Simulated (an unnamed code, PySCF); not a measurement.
The cost of calculations on C7H5NO

C7H5NO (SMILES N#Cc1cccc(O)c1) has 14 atoms, and is taken here as neutral and with spin multiplicity 1. A run at the MP2/def2-TZVPP level (349 basis functions) took 14 s in the unnamed code, on 4 threads of an Arm Neoverse V1.

Neighbour distances include: C–O 1.35 Å, C–N 1.15 Å, C–C 1.38 to 1.43 Å, O–H 0.96 Å. NMR calculations, run with PySCF 2.14.0 (with in-house routines). Settings: pcSseg-2 (394 functions); density fitting. Each one ran with 2 threads of an Intel Xeon Platinum 8488C (Sapphire Rapids).

Method   Mean C shielding (ppm)  Mean H shielding (ppm)  HOMO–LUMO gap (eV)  Notes
KT3      59.2                    25.11                   3.84
B97-2    52.8                    24.90                   5.37
PBE0     50.7                    24.73                   5.64                also field gradients
ωB97X-D  49.3                    24.82                   9.07

Another geometry was used too. Neighbour distances include: C–O 1.35 Å, C–N 1.16 Å, C–C 1.39 to 1.44 Å, O–H 0.97 Å. Single points, computed with the unnamed code. Hardware for each run: 4 threads of an Arm Neoverse V1.

Method   Basis                       Energy (hartree)  Correlation energy (hartree)  Wall time  Notes
MP2      def2-TZVPP (349 functions)  −398.94739        −1.50715                      14 s       9 frozen orbitals
CCSD(T)  def2-SVP (151 functions)    −398.31440        −1.32422                      51 s       9 frozen orbitals

No cost ratio is given, since the runs differ in settings.

Another geometry was used too. Neighbour distances include: C–O 1.36 Å, C–N 1.15 Å, C–C 1.38 to 1.42 Å, O–H 0.97 Å. Single point, computed with the unnamed code. Settings: def2-SVP (151 functions); no search from other starts. r²SCAN-D4 took 2.2 s on 4 threads of an Arm Neoverse V1. Result: energy −399.19500 hartree.

The MP2/def2-TZVPP run was launched with:
    dft run input.yaml --threads 4 --pin off --max-ram 7830MiB --events-out events.jsonl --progress --plain --runs-dir runs

Times are wall-clock times, each measured once on a host shared with other jobs, which makes it rough. The times of the unnamed code are those of a development build of December 2026. Unless noted, its times include a search for a lower state from other starts. Results belong to these settings; their convergence is not shown here.
